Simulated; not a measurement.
How long does RPA@PBE take for Cu5O4?

Cu5O4 has 9 atoms, and is taken here with a charge of +1 and with spin multiplicity 1. A run at the RPA@PBE/def2-SVP level (211 basis functions) needed 2.6 min, on 4 threads of an Intel Xeon at 2.5 GHz, building on an earlier run. Every run below took under five minutes.

Neighbour distances: Cu–Cu 2.49 to 3.26 Å, Cu–O 1.77 to 1.86 Å. Single points, computed with an electronic-structure code. Settings: no search from other starts. Hardware for each run: 4 threads of an Intel Xeon at 2.5 GHz.

Method     Basis                      Energy (hartree)  Correlation energy (hartree)  HOMO–LUMO gap (eV)  Wall time  Notes
PBE-D4     def2-SVP (211 functions)   −8500.39388       –                             0.04                11 s       started from an earlier run
r²SCAN-D4  def2-TZVP (349 functions)  −8503.27616       –                             0.23                38 s       started from an earlier run
HF         STO-3G (110 functions)     −8396.80242       –                             3.87                56 s
B3LYP-D4   def2-TZVP (349 functions)  −8503.64378       –                             1.56                49 s       started from an earlier run
HSE06-D4   def2-TZVP (349 functions)  −8501.80855       –                             1.17                55 s       started from an earlier run
PBE0-D4    def2-SVP (211 functions)   −8500.28766       –                             1.87                21 s       started from an earlier run
MP2        def2-SVP (211 functions)   −8494.80332       −2.59892                      –                   2.6 min    49 frozen orbitals; started from an earlier run
RPA@PBE    def2-SVP (211 functions)   −8495.33525       −3.42482                      –                   2.6 min    49 frozen orbitals; started from an earlier run

No ratio to PBE-D4/def2-SVP is drawn for the higher levels, because of different settings or a start from an earlier run.

The RPA@PBE/def2-SVP run was launched with:
    dft run in.yaml --threads 4 --pin off --events-out ev --progress --plain --max-ram 4787MiB

Times are wall-clock times, each measured once on a host shared with other jobs, which makes it rough. The program was a development build of December 2026, and later builds may differ in speed. Results belong to these settings; their convergence is not shown here.
